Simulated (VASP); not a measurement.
# Timings for Zr3W: PBE and r²SCAN

The system is a crystal of composition Zr3W. A run at the r²SCAN level (4 atoms, 10×10×10 k mesh) took 19 min in VASP, with 1 MPI rank on an Intel Xeon Platinum 8259CL (Cascade Lake).

Cell: 4 atoms, space group Fm-3m, edges of 4.880 Å, angles of 60°, 20.54 Å³ per atom. Single points, computed with VASP 6.6.1. Settings: a 10×10×10 k mesh; no spin polarisation. Hardware for each run: 1 MPI rank on an Intel Xeon Platinum 8259CL (Cascade Lake).

| Method | Basis | Gap (eV) | Pressure (GPa) | Wall time |
| --- | --- | --- | --- | --- |
| PBE | PAW (W_sv, Zr_sv), 500 eV | none | 0.1 | 1.8 min |
| r²SCAN | PAW (W_sv, Zr_sv), 550 eV | none | −0.3 | 19 min |

No ratio is drawn from the two times, since the runs differ in settings. The time of r²SCAN includes a first step with PBE, which took 5.0 min.

Each step of the r²SCAN run was launched with `mpirun -np 1 vasp_std > vasp.out`.

Times are wall-clock times, each measured once on a shared host, where other jobs can slow it. The results hold for the settings shown, and need not be converged.
